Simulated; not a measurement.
# How long does r²SCAN take for ZrTiO4?

The system is a crystal of composition ZrTiO4. A relaxation of cell and atoms at the r²SCAN level (12 atoms, 6×6×6 k mesh) took 2.0 min, on 2 threads of an Arm Neoverse V2.

Starting cell: 12 atoms, space group Cmmm, edges of 5.660 Å, angles of 107.5°, 107.5° and 113.4°, 11.59 Å³ per atom. Relaxation of cell and atoms, computed with an electronic-structure code. Settings: plane waves to 500 eV with PAW; a 6×6×6 k mesh; no spin polarisation. r²SCAN took 2.0 min on 2 threads of an Arm Neoverse V2. Result: relaxed volume 11.62 Å³/atom, gap 2.52 eV.

Starting cell: 12 atoms, space group I4_1md, edges of 5.698 Å, angles of 107.4°, 107.4° and 113.7°, 11.82 Å³ per atom. Relaxation of cell and atoms, run with an electronic-structure code. Settings: plane waves to 420 eV with PAW; a 6×6×6 k mesh; no spin polarisation. PBE took 2.0 min on 2 threads of an Intel Xeon at 2.7 GHz. Result: relaxed volume 11.85 Å³/atom, gap 2.34 eV.

The r²SCAN run was launched with `dft run input.yaml --threads 2 --pin off --max-ram 5120MiB --backend cpu --events-out ev --progress --plain --runs-dir out`.

Times are wall-clock times, each measured once on a shared host, where other jobs can slow it. The program was a development build of December 2026, and later builds may differ in speed. Gaps are read on the k mesh, which can miss the band edges. Results belong to these settings; their convergence is not shown here.
